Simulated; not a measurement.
# How long does CCSD(T) take for C3H5FGeN2?

C3H5FGeN2 (SMILES Fc1c[n]([GeH3])cn1) has 12 atoms, and is taken here as neutral and with spin multiplicity 1. A run at the CCSD(T)/def2-SVP level (141 basis functions) needed 22 s, on 2 threads of an Intel Xeon 6975P-C (Granite Rapids). Every run below took under a minute.

Neighbour distances include: Ge–N 1.89 Å, C–F 1.33 Å, C–N 1.33 to 1.39 Å, C–C 1.39 Å. Single points, computed with an electronic-structure code. Each run used 2 threads of an Intel Xeon 6975P-C (Granite Rapids).
- MP2 (def2-TZVPP, 304 functions; 15 frozen orbitals): 12 s; energy −2401.70632 hartree, correlation energy −1.37875 hartree
- CCSD(T) (def2-SVP, 141 functions; 15 frozen orbitals): 22 s; energy −2400.88320 hartree, correlation energy −1.19798 hartree

No cost ratio is given, since the runs differ in settings.

Another geometry was used too. Neighbour distances include: Ge–N 1.84 Å, C–F 1.33 Å, C–N 1.30 to 1.38 Å, C–C 1.36 Å. Single point, run with an electronic-structure code. Settings: def2-SVP (141 functions); no search from other starts. r²SCAN-D4 took 2.1 s on 2 threads of an Intel Xeon 6975P-C (Granite Rapids). Result: energy −2402.98590 hartree, HOMO–LUMO gap 5.22 eV.

The CCSD(T)/def2-SVP run was launched with `dft run input.yaml --threads 2 --pin off --max-ram 5220MiB --events-out events.jsonl --progress --plain --runs-dir runs`.

Times are wall-clock times, each measured once on a shared host, where other jobs can slow it. The program was a development build of December 2026, and later builds may differ in speed. Unless noted, its times include a search for a lower state from other starts. The results hold for the settings shown, and need not be converged.
